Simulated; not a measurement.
# GeSi4 at 8 levels of theory: results, times and hardware

GeSi4 has 5 atoms, and is taken here with a charge of −1 and with spin multiplicity 4, which need not be its ground state. A run at the CCSD(T)/def2-SVPD level (134 basis functions) took 43 s, on 4 threads of an Arm Neoverse V2, building on an earlier run. Every run below took under a minute.

Neighbour distances: Ge–Si 2.55 to 2.56 Å, Si–Si 2.39 to 2.48 Å. Single points, computed with an electronic-structure code. Settings: unrestricted; no search from other starts. Each one ran with 4 threads of an Arm Neoverse V2.

| Method | Basis | Energy (hartree) | Correlation energy (hartree) | Wall time | Notes |
| --- | --- | --- | --- | --- | --- |
| PBE-D4 | def2-TZVPD (226 functions) | −3234.15754 | – | 6.5 s | started from an earlier run |
| r²SCAN-D4 | def2-TZVPD (226 functions) | −3234.91694 | – | 19 s | started from an earlier run |
| HF | STO-3G (54 functions) | −3193.83031 | – | 0.50 s |  |
| B3LYP-D4 | def2-TZVPD (226 functions) | −3235.13916 | – | 15 s | started from an earlier run |
| PBE0-D4 | def2-TZVPD (226 functions) | −3234.29487 | – | 13 s | started from an earlier run |
| r²SCAN0-D4 | def2-TZVPD (226 functions) | −3234.87502 | – | 25 s | started from an earlier run |
| MP2 | def2-TZVPD (226 functions) | −3231.75396 | −0.67712 | 11 s | 29 frozen orbitals; started from an earlier run |
| CCSD(T) | def2-SVPD (134 functions) | −3231.07121 | −0.65167 | 43 s | 29 frozen orbitals; started from an earlier run |

No ratio to PBE-D4/def2-TZVPD is drawn for the higher levels, because of different settings or a start from an earlier run. The highest filled level lies above zero in at least one run, where the extra charge is then held only by the finite basis. ⟨S²⟩ of the unrestricted determinant reaches 3.90, against 3.75 for a pure spin state.

The CCSD(T)/def2-SVPD run was launched with `dft run in.yaml --threads 4 --pin off --events-out ev --progress --plain --max-ram 4787MiB`.

Times are wall-clock times, each measured once on a shared host, where other jobs can slow it. The times of the program are those of a development build of December 2026. The results hold for the settings shown, and need not be converged.
